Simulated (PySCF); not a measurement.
# How long does B97-2 take for C6H10?

C6H10 (SMILES C=CCC=CC) has 16 atoms, and is taken here as neutral and with spin multiplicity 1. An NMR calculation at the B97-2/def2-TZVP level (246 basis functions) finished in 61 s in PySCF, on 1 thread of an Intel Xeon Platinum 8488C (Sapphire Rapids). Every run below took under five minutes.

Neighbour distances: C–C 1.32 to 1.50 Å, C–H 1.08 to 1.09 Å. NMR calculations with field gradients, run with PySCF 2.14.0 (with in-house routines). Settings: density fitting. Hardware for each run: 1 thread of an Intel Xeon Platinum 8488C (Sapphire Rapids).

| Method | Basis | Mean C shielding (ppm) | Mean H shielding (ppm) | HOMO–LUMO gap (eV) | Wall time |
| --- | --- | --- | --- | --- | --- |
| B97-2 | def2-TZVP (246 functions) | 92.8 | 28.10 | 6.78 | 61 s |
| PBE0 | 3-21G (74 functions) | 124.4 | 29.21 | 7.47 | 5.5 s |
| ωB97X-D | pcSseg-1 (152 functions) | 88.4 | 27.93 | 10.80 | 20 s |

No ratio to B97-2/def2-TZVP is drawn for PBE0/3-21G or ωB97X-D/pcSseg-1, since the runs differ in settings.

Each time is the wall time of a single run on a shared host, where other jobs can slow it. Results belong to these settings; their convergence is not shown here.
